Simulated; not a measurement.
# K4H4: results and run times by method

K4H4 has 8 atoms, and is taken here as neutral and with spin multiplicity 3, which need not be its ground state. A run at the PBE0-D4/def2-TZVP level (156 basis functions) finished in 52 s, on 4 threads of an Arm Neoverse V2.

Neighbour distances: K–K 4.55 to 4.57 Å, K–H 2.45 Å. Single points, computed with an electronic-structure code. Settings: def2-TZVP (156 functions); unrestricted; no search from other starts. Hardware for each run: 4 threads of an Arm Neoverse V2.

| Method | Energy (hartree) | Wall time | Notes |
| --- | --- | --- | --- |
| PBE-D4 | −2401.06704 | 15 s | started from an earlier run |
| r²SCAN-D4 | −2401.79026 | 27 s | started from an earlier run |
| PBE0-D4 | −2401.24356 | 52 s |  |

No ratio to PBE-D4 is drawn for r²SCAN-D4 or PBE0-D4, because of different settings or a start from an earlier run.

The PBE0-D4 run was launched with `dft run in.yaml --threads 4 --pin off --events-out ev --progress --plain --max-ram 3916MiB`.

Each time is the wall time of a single run on a shared host, where other jobs can slow it. The times of the program are those of a development build of December 2026. The results hold for the settings shown, and need not be converged.
